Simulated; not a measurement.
What PBE and CCSD(T) cost for Cu4H6

Cu4H6 has 10 atoms, and is taken here as neutral and with spin multiplicity 1. A run at the CCSD(T)/def2-SVP level (154 basis functions) finished in 35 s, on 4 threads of an Arm Neoverse V2, building on an earlier run. Every run below took under a minute.

Neighbour distances: Cu–Cu 2.36 to 2.92 Å, Cu–H 1.52 to 1.77 Å. Single points, run with an electronic-structure code. Settings: no search from other starts. Hardware for each run: 4 threads of an Arm Neoverse V2.

Method     Basis                      Energy (hartree)  Correlation energy (hartree)  HOMO–LUMO gap (eV)  Wall time  Notes
PBE-D4     def2-SVP (154 functions)   −6563.77580       –                             2.16                2.7 s      started from an earlier run
r²SCAN-D4  def2-TZVP (216 functions)  −6565.70967       –                             2.35                8.0 s      started from an earlier run
HF         STO-3G (78 functions)      −6484.47598       –                             5.29                4.0 s
B3LYP-D4   def2-TZVP (216 functions)  −6565.94254       –                             3.66                7.0 s      started from an earlier run
PBE0-D4    def2-SVP (154 functions)   −6563.76856       –                             4.01                3.8 s      started from an earlier run
MP2        def2-TZVP (216 functions)  −6561.04409       −1.95970                      –                   11 s       36 frozen orbitals; started from an earlier run
CCSD(T)    def2-SVP (154 functions)   −6559.56377       −1.39376                      –                   35 s       36 frozen orbitals; started from an earlier run

No ratio to PBE-D4/def2-SVP is drawn for the higher levels, because of different settings or a start from an earlier run.

The CCSD(T)/def2-SVP run was launched with:
    dft run in.yaml --threads 4 --pin off --events-out ev --progress --plain --max-ram 4787MiB

Each time is the wall time of a single run on a shared host, where other jobs can slow it. The times of the program are those of a development build of December 2026. The results hold for the settings shown, and need not be converged.
